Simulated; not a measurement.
# Al3As4: results and run times by method

Al3As4 has 7 atoms, and is taken here as neutral and with spin multiplicity 2. A run at the B2PLYP/def2-SVP level (182 basis functions) took 24 s, on 4 threads of an Arm Neoverse V1, building on an earlier run.

Neighbour distances: As–As 2.68 Å, Al–As 2.35 to 2.84 Å, Al–Al 2.67 Å. Single points, computed with an electronic-structure code. Settings: def2-SVP (182 functions); unrestricted; no search from other starts. Hardware for each run: 4 threads of an Arm Neoverse V1.

| Method | Energy (hartree) | Wall time | Notes |
| --- | --- | --- | --- |
| PBE-D4 | −9667.90866 | 8.5 s | started from an earlier run |
| PBE0-D4 | −9668.21663 | 18 s |  |
| B2PLYP | −9667.71367 | 24 s | 51 frozen orbitals; started from an earlier run |

No ratio to PBE-D4 is drawn for PBE0-D4 or B2PLYP, because of different settings or a start from an earlier run. ⟨S²⟩ of the unrestricted determinant reaches 1.00, against 0.75 for a pure spin state.

The B2PLYP run was launched with `dft run in.yaml --threads 4 --pin off --events-out ev --progress --plain --max-ram 4787MiB`.

Times are wall-clock times, each measured once on a host shared with other jobs, which makes it rough. The program was a development build of December 2026, and later builds may differ in speed. The results hold for the settings shown, and need not be converged.
